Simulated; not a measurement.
What r²SCAN and CCSD(T) cost for P4

P4 (SMILES P1=PP=P1) has 4 atoms, and is taken here as neutral and with spin multiplicity 3, which need not be its ground state. A run at the CCSD(T)/def2-TZVP level (148 basis functions) finished in 2.1 min, on 1 thread of an Arm Neoverse V2. Every run below took under five minutes.

Neighbour distances: P–P 2.17 Å. Single point, run with an electronic-structure code. Settings: def2-TZVP (148 functions); unrestricted. CCSD(T) (20 frozen orbitals) took 2.1 min on 1 thread of an Arm Neoverse V2. Result: energy −1363.57526 hartree, correlation energy −0.61531 hartree.

⟨S²⟩ of the unrestricted determinant reaches 2.35, against 2.00 for a pure spin state. The T1 diagnostic reaches 0.083, so coupled cluster is less dependable here than usual.

Another geometry was used too. Neighbour distances: P–P 2.06 to 2.26 Å. Single point, run with an electronic-structure code. Settings: def2-SVP (72 functions); unrestricted; no search from other starts. r²SCAN-D4 took 3.6 s on 1 thread of an Arm Neoverse V2. Result: energy −1364.84378 hartree.

The CCSD(T)/def2-TZVP run was launched with:
    dft run input.yaml --threads 1 --pin off --max-ram 2610MiB --events-out events.jsonl --progress --plain --runs-dir runs

Each time is the wall time of a single run on a shared host, where other jobs can slow it. The times of the program are those of a development build of December 2026. Unless noted, its times include a search for a lower state from other starts. Results belong to these settings; their convergence is not shown here.
